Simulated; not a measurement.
The cost of calculations on Ti7SnO16

The system is a periodic cell of composition Ti7SnO16. A run at the r²SCAN level (72 atoms, 1×1×1 shifted k mesh) needed 4.7 s, on one NVIDIA GB300 GPU and 8 threads of an Arm Neoverse V2.

Cell: 72 atoms, edges of 9.241, 9.241 and 8.918 Å, angles of 90°, 10.58 Å³ per atom. Single point with forces, populations and analysis of states, computed with an electronic-structure code. Settings: plane waves to 500 eV with PAW; a 1×1×1 shifted k mesh; no spin polarisation; symmetry off. r²SCAN took 4.7 s on one NVIDIA GB300 GPU and 8 threads of an Arm Neoverse V2. Result: gap 2.60 eV, largest force 0.253 eV/Å.

Starting cell: 72 atoms, space group P1, edges of 9.225, 9.225 and 8.915 Å, angles of 90°, 10.54 Å³ per atom. Relaxation of the atoms and part of the cell, computed with an electronic-structure code. Further output: populations. Settings: plane waves to 420 eV with PAW; a 1×1×1 shifted k mesh; no spin polarisation; symmetry off. PBEsol took 13 s on one NVIDIA GB300 GPU and 8 threads of an Arm Neoverse V2. Result: relaxed volume 10.58 Å³/atom, gap 2.20 eV.

The r²SCAN run was launched with:
    dft run in.yaml --threads 8 --pin off --max-ram 118750MiB --runs-dir r --events-out ev --progress --plain --backend cuda --devices 0,

Times are wall-clock times, each measured once on a host shared with other jobs, which makes it rough. Other jobs may have used the GPU too. The times of the program are those of a development build of December 2026. Gaps are read on the k mesh, which can miss the band edges. The 1×1×1 mesh is coarse, and a denser one would cost more. Results belong to these settings; their convergence is not shown here.
